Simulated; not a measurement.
# Timings for AlSbH5Te: r²SCAN, CCSD(T) and more

AlSbH5Te (SMILES [AlH3-][TeH+][SbH]) has 8 atoms, and is taken here as neutral and with spin multiplicity 2. A run at the CCSD(T)/def2-SVP level (95 basis functions) needed 37 s, on 2 threads of an Arm Neoverse V1. Every run below took under a minute.

Neighbour distances include: Sb–Te 2.80 Å, Al–Te 2.86 Å, Te–H 1.67 Å, Sb–H 1.72 Å. Single points, run with an electronic-structure code. Settings: unrestricted; core potential. Each run used 2 threads of an Arm Neoverse V1.

| Method | Basis | Energy (hartree) | Correlation energy (hartree) | Dipole (D) | Wall time | Notes |
| --- | --- | --- | --- | --- | --- | --- |
| PBE0 | def2-TZVPD (203 functions) | −753.60095 | – | 3.69 | 18 s | also forces |
| MP2 | def2-TZVPP (212 functions) | −751.99609 | −0.90311 | – | 11 s | 13 frozen orbitals |
| CCSD(T) | def2-SVP (95 functions) | −751.35707 | −0.36973 | – | 37 s | 13 frozen orbitals |

No ratio to PBE0/def2-TZVPD is drawn for MP2/def2-TZVPP or CCSD(T)/def2-SVP, since the runs differ in settings.

Another geometry was used too. Neighbour distances include: Sb–Te 2.74 Å, Al–Te 2.74 Å, Te–H 1.64 Å, Sb–H 1.73 Å. Single point, run with an electronic-structure code. Settings: def2-SVP (95 functions); unrestricted; no search from other starts; core potential. r²SCAN-D4 took 4.2 s on 2 threads of an Arm Neoverse V1. Result: energy −753.76527 hartree.

The CCSD(T)/def2-SVP run was launched with `dft run input.yaml --threads 2 --pin off --max-ram 4350MiB --events-out events.jsonl --progress --plain --runs-dir runs`.

Each time is the wall time of a single run on a shared host, where other jobs can slow it. The times of the program are those of a development build of December 2026. Unless noted, its times include a search for a lower state from other starts. The results hold for the settings shown, and need not be converged.
